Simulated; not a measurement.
# TaSi16N24: results and run times by method

The system is a supercell of composition TaSi16N24 with a charge of −1 per cell. A relaxation of the atoms at the HSE06 level (41 atoms, 1×1×1 shifted k mesh) needed 30 s, on one NVIDIA GB300 GPU and 8 threads of an Arm Neoverse V2.

Starting cell: 41 atoms, edges of 7.625, 7.625 and 8.731 Å, angles of 90°, 90° and 120°, 10.72 Å³ per atom. Relaxation of the atoms, computed with an electronic-structure code. Further output: populations and analysis of states. Settings: plane waves to 420 eV with PAW; a 1×1×1 shifted k mesh; spin-polarised; symmetry off. HSE06 took 30 s on one NVIDIA GB300 GPU and 8 threads of an Arm Neoverse V2. Result: gap 1.68 eV, net moment 2.00 μB.

At one k point in this cell, the results of HSE06 may be off.

Starting cell: 41 atoms, edges of 7.625, 7.625 and 8.731 Å, angles of 90°, 90° and 120°, 10.72 Å³ per atom. Its atoms' positions may differ from those above. Relaxation of the atoms, run with an electronic-structure code. Further output: populations. Settings: plane waves to 420 eV with PAW; a 1×1×1 shifted k mesh; no spin polarisation; symmetry off. PBEsol took 25 s on 7 threads of an Arm Neoverse V2. Result: gap 0.08 eV.

The HSE06 run was launched with `dft run in.yaml --threads 8 --pin off --max-ram 118750MiB --runs-dir r --events-out ev --progress --plain --backend cuda --devices 0,`.

Each time is the wall time of a single run on a host shared with other jobs, which makes it rough. Other jobs may have used the GPU too. The times of the program are those of a development build of December 2026. With spin, its times can include a search for a lower state. Gaps lie between the cell's highest filled and lowest empty level on the k mesh. The 1×1×1 mesh is coarse, and a denser one would cost more. Results belong to these settings; their convergence is not shown here.
